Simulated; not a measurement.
Timings for C3H5F: PBE, CCSD(T) and more

C3H5F (SMILES C#C.CF) has 9 atoms, and is taken here as neutral and with spin multiplicity 1. A run at the CCSD(T)/def2-TZVPPD level (236 basis functions) finished in 73 s, on 4 threads of an Arm Neoverse V2.

Neighbour distances: C–F 1.38 Å, C–C 1.20 Å, C–H 1.06 to 1.09 Å. No bond of normal length joins C2H2 and CH3F, which come within 2.24 Å. Single points, run with an electronic-structure code. Each run used 4 threads of an Arm Neoverse V2.

Method     Basis                        Energy (hartree)  Correlation energy (hartree)  Wall time  Notes
PBE-D4     def2-TZVPPD (236 functions)  −216.90789        –                             1.3 s
revPBE-D4  def2-TZVPPD (236 functions)  −217.11047        –                             1.3 s
B97M-V     def2-TZVPPD (236 functions)  −217.12812        –                             5.5 s
r²SCAN-D4  def2-TZVPPD (236 functions)  −217.04495        –                             2.5 s
HF         STO-3G (25 functions)        −213.02361        –                             0.10 s
B3LYP-D4   def2-TZVPPD (236 functions)  −217.18269        –                             1.9 s
HSE06-D4   def2-TZVPPD (236 functions)  −216.90757        –                             1.9 s
ωB97M-V    def2-TZVPPD (236 functions)  −217.07846        –                             5.5 s
B2PLYP     def2-TZVPPD (236 functions)  −217.00818        –                             4.0 s      4 frozen orbitals
MP2        def2-QZVPPD (420 functions)  −216.76529        −0.79913                      13 s       4 frozen orbitals
CCSD(T)    def2-TZVPPD (236 functions)  −216.76191        −0.80489                      73 s       4 frozen orbitals

On like hardware and at like settings, ωB97M-V/def2-TZVPPD took about 4.2 times as long as PBE-D4/def2-TZVPPD, B2PLYP/def2-TZVPPD about 3.0 times and CCSD(T)/def2-TZVPPD about 56 times. No ratio to PBE-D4/def2-TZVPPD is drawn for MP2/def2-QZVPPD, since the runs differ in settings.

The CCSD(T)/def2-TZVPPD run was launched with:
    dft run in.yaml --threads 4 --pin off --events-out ev --progress --plain --max-ram 9574MiB

Times are wall-clock times, each measured once on a host shared with other jobs, which makes it rough. The times of the program are those of a development build of December 2026. Unless noted, its times include a search for a lower state from other starts. Results belong to these settings; their convergence is not shown here.
